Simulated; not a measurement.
# CH3F2OSi at 4 levels of theory: results, times and hardware

CH3F2OSi (SMILES [CH2+]O[SiH](F)F) has 8 atoms, and is taken here with a charge of +1 and with spin multiplicity 1. A run at the MP2/def2-TZVPP level (208 basis functions) finished in 4.5 s, on 1 thread of an Intel Xeon 6975P-C (Granite Rapids).

Neighbour distances include: Si–F 1.58 to 1.59 Å, Si–O 1.81 Å, C–O 1.24 Å, Si–H 1.46 Å. Single points, computed with an electronic-structure code. Each run used 1 thread of an Intel Xeon 6975P-C (Granite Rapids).
- PBE0 (def2-TZVPD, 227 functions; also forces): 7.2 s; energy −603.85428 hartree, HOMO–LUMO gap 7.37 eV
- MP2 (def2-TZVPP, 208 functions; 9 frozen orbitals): 4.5 s; energy −603.29753 hartree, correlation energy −0.97952 hartree
- CCSD(T) (def2-SVP, 89 functions; 9 frozen orbitals): 5.7 s; energy −602.60504 hartree, correlation energy −0.80258 hartree

No ratio to PBE0/def2-TZVPD is drawn for MP2/def2-TZVPP or CCSD(T)/def2-SVP, since the runs differ in settings.

Another geometry was used too. Neighbour distances include: Si–F 1.56 to 1.57 Å, Si–O 1.79 Å, C–O 1.22 Å, Si–H 1.43 Å. Single point, run with an electronic-structure code. Settings: def2-SVP (89 functions); no search from other starts. r²SCAN-D4 took 1.4 s on 1 thread of an Intel Xeon 6975P-C (Granite Rapids). Result: energy −603.61909 hartree, HOMO–LUMO gap 5.08 eV.

The MP2/def2-TZVPP run was launched with `dft run input.yaml --threads 1 --pin off --max-ram 2610MiB --events-out events.jsonl --progress --plain --runs-dir runs`.

Each time is the wall time of a single run on a shared host, where other jobs can slow it. The program was a development build of December 2026, and later builds may differ in speed. Unless noted, its times include a search for a lower state from other starts. The results hold for the settings shown, and need not be converged.
